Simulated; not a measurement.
# Timings for C8: LDA, r²SCAN and more

The system is a slab of composition C8. A relaxation of the atoms and part of the cell at the r²SCAN-D3(BJ) level (8 atoms, 15×15×1 k mesh) finished in 7.1 s, on 8 threads of an AMD EPYC 9R45 (Zen 5). Every run below took under ten seconds.

Starting cell: 8 atoms, edges of 2.465, 2.465 and 40.281 Å, angles of 90°, 90° and 120°. Relaxations of the atoms and part of the cell, computed with an electronic-structure code. Settings: a 15×15×1 k mesh; no spin polarisation. Hardware for each run: 8 threads of an AMD EPYC 9R45 (Zen 5).

| Method | Basis | Gap (eV) | Wall time |
| --- | --- | --- | --- |
| LDA | PAW (an earlier set), 420 eV | 0.02 | 8.6 s |
| PBEsol | PAW (an earlier set), 420 eV | none | 8.2 s |
| r²SCAN-D3(BJ) | PAW (an earlier set), 500 eV | 0.02 | 7.1 s |

No ratio to LDA is drawn for r²SCAN-D3(BJ), since the runs differ in settings.

The r²SCAN-D3(BJ) run was launched with `dft run input.yaml --threads 8 --pin off --max-ram 20480MiB --backend cpu --events-out ev --progress --plain --runs-dir out`.

Times are wall-clock times, each measured once on a shared host, where other jobs can slow it. The times of the program are those of a development build of December 2026. Gaps lie between the cell's highest filled and lowest empty level on the k mesh. Results belong to these settings; their convergence is not shown here.
